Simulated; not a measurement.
# The cost of calculations on C2H5Al2

C2H5Al2 has 9 atoms, and is taken here as neutral and with spin multiplicity 2. A run at the r²SCAN-D4/def2-SVP level (89 basis functions) needed 2.8 s, on 2 threads of an Arm Neoverse V2. Every run below took under ten seconds.

Neighbour distances: Al–C 1.96 to 2.41 Å, C–C 1.31 Å, Al–H 1.54 to 1.56 Å, C–H 1.08 Å. Single points, computed with an electronic-structure code. Settings: unrestricted. Hardware for each run: 2 threads of an Arm Neoverse V2.
- r²SCAN-D4 (def2-SVP, 89 functions; no search from other starts): 2.8 s; energy −563.63347 hartree
- HF (STO-3G, 33 functions): 0.18 s; energy −555.61755 hartree

No ratio is drawn from the two times, since the runs differ in settings. ⟨S²⟩ of the unrestricted determinant reaches 1.03, against 0.75 for a pure spin state.

The r²SCAN-D4/def2-SVP run was launched with `dft run input.yaml --threads 2 --pin off --max-ram 4350MiB --events-out events.jsonl --progress --plain --runs-dir runs`.

Times are wall-clock times, each measured once on a host shared with other jobs, which makes it rough. The program was a development build of December 2026, and later builds may differ in speed. Unless noted, its times include a search for a lower state from other starts. Results belong to these settings; their convergence is not shown here.
